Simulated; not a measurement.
# How long does r²SCAN take for PtTl2?

The system is a crystal of composition PtTl2. A run at the r²SCAN level (3 atoms, 10×10×10 k mesh) took 15 s, on 1 thread of an Arm Neoverse V1.

Cell: 3 atoms, space group Fm-3m, edges of 4.772 Å, angles of 60°, 25.61 Å³ per atom. Single points with forces and stress, computed with an electronic-structure code. Settings: a 10×10×10 k mesh; no spin polarisation. Each one ran with 1 thread of an Arm Neoverse V1.

| Method | Basis | Gap (eV) | Pressure (GPa) | Wall time | Notes |
| --- | --- | --- | --- | --- | --- |
| PBE | PAW, 420 eV | none | 0.0 | 33 s | also bands on a path, DOS, Bader charges, populations and fields on a grid |
| r²SCAN | PAW, 500 eV | none | −2.5 | 15 s |  |

No cost ratio is given, since the runs differ in settings.

The r²SCAN run was launched with `dft run input.yaml --threads 1 --pin off --max-ram 2560MiB --backend cpu --events-out ev --progress --plain --runs-dir out`.

Times are wall-clock times, each measured once on a shared host, where other jobs can slow it. The times of the program are those of a development build of December 2026. The results hold for the settings shown, and need not be converged.
